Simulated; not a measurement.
# The cost of calculations on C2H4O3Ti

C2H4O3Ti has 10 atoms, and is taken here as neutral and with spin multiplicity 3, which need not be its ground state. A run at the r²SCAN-D4/def2-SVP level (121 basis functions) finished in 4.5 s, on 2 threads of an Intel Xeon 6975P-C (Granite Rapids). Every run below took under ten seconds.

Neighbour distances include: Ti–O 1.76 to 1.79 Å, Ti–C 2.09 Å, C–C 1.20 Å, Ti–H 2.27 Å. Single points, run with an electronic-structure code. Settings: unrestricted. Each run used 2 threads of an Intel Xeon 6975P-C (Granite Rapids).

| Method | Basis | Energy (hartree) | Wall time | Notes |
| --- | --- | --- | --- | --- |
| r²SCAN-D4 | def2-SVP (121 functions) | −1153.16820 | 4.5 s | no search from other starts |
| HF | STO-3G (47 functions) | −1138.41529 | 3.6 s |  |

No cost ratio is given, since the runs differ in settings.

The r²SCAN-D4/def2-SVP run was launched with `dft run input.yaml --threads 2 --pin off --max-ram 5220MiB --events-out events.jsonl --progress --plain --runs-dir runs`.

Each time is the wall time of a single run on a host shared with other jobs, which makes it rough. The times of the program are those of a development build of December 2026. Unless noted, its times include a search for a lower state from other starts. Results belong to these settings; their convergence is not shown here.
